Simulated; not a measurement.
# The cost of calculations on B2H2O2

B2H2O2 has 6 atoms, and is taken here as neutral and with spin multiplicity 1. A run at the CCSD(T)/def2-TZVPP level (152 basis functions) finished in 19 s, on 2 threads of an Arm Neoverse V2. Every run below took under a minute.

Neighbour distances: B–O 1.29 to 1.39 Å, O–H 0.96 Å, B–H 1.19 Å. Single points, computed with an electronic-structure code. Settings: def2-TZVPP (152 functions). Each run used 2 threads of an Arm Neoverse V2.

| Method | Energy (hartree) | Correlation energy (hartree) | HOMO–LUMO gap (eV) | Wall time | Notes |
| --- | --- | --- | --- | --- | --- |
| PBE-D4 | −201.24863 | – | – | 1.1 s |  |
| r²SCAN-D4 | −201.38175 | – | – | 2.6 s |  |
| B3LYP-D4 | −201.51092 | – | – | 1.7 s |  |
| PBE0-D4 | −201.25878 | – | 5.96 | 1.6 s |  |
| ωB97M-V | −201.43684 | – | – | 4.4 s |  |
| CCSD(T) | −201.10638 | −0.67874 | – | 19 s | 4 frozen orbitals |

On like hardware and at like settings, r²SCAN-D4 took about 2.4 times as long as PBE-D4, ωB97M-V about 4.2 times and CCSD(T) about 18 times.

The CCSD(T) run was launched with `dft run in.yaml --threads 2 --pin off --events-out ev --progress --plain --max-ram 4352MiB`.

Each time is the wall time of a single run on a shared host, where other jobs can slow it. The program was a development build of December 2026, and later builds may differ in speed. Unless noted, its times include a search for a lower state from other starts. The results hold for the settings shown, and need not be converged.
